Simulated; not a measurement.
# The cost of calculations on AgSi12O24

The system is a supercell of composition AgSi12O24. A run at the HSE06 level (37 atoms, 1×1×1 shifted k mesh) took 70 s, on 8 threads of an Arm Neoverse V2, building on an earlier run.

Cell: 37 atoms, edges of 7.454, 7.454 and 10.042 Å, angles of 70.3°, 70.3° and 71.4°, 13.00 Å³ per atom. Single points with forces, run with an electronic-structure code. Settings: a 1×1×1 shifted k mesh; spin-polarised; total moment held. Hardware for each run: 8 threads of an Arm Neoverse V2.
- PBE (plane waves to 550 eV with PAW (an earlier set)): 7.6 s; gap 0.47 eV, largest force 0.020 eV/Å, net moment 1.00 μB
- r²SCAN (plane waves to 500 eV with PAW (an earlier set)): 12 s; gap 0.78 eV, largest force 0.401 eV/Å, net moment 1.00 μB
- HSE06 (plane waves to 420 eV with PAW (an earlier set); started from an earlier run; also populations, field gradients and analysis of states): 70 s; gap 1.38 eV, largest force 0.482 eV/Å, net moment 1.00 μB

No ratio to PBE is drawn for r²SCAN or HSE06, since the runs differ in settings.

The HSE06 run was launched with `dft run input.yaml --threads 8 --pin off --max-ram 18841MiB --backend cpu --events-out ev --progress --plain --runs-dir out`.

Each time is the wall time of a single run on a shared host, where other jobs can slow it. The program was a development build of December 2026, and later builds may differ in speed. With spin, its times can include a search for a lower state. Gaps lie between the cell's highest filled and lowest empty level on the k mesh. The 1×1×1 mesh is coarse, and a denser one would cost more. Results belong to these settings; their convergence is not shown here.
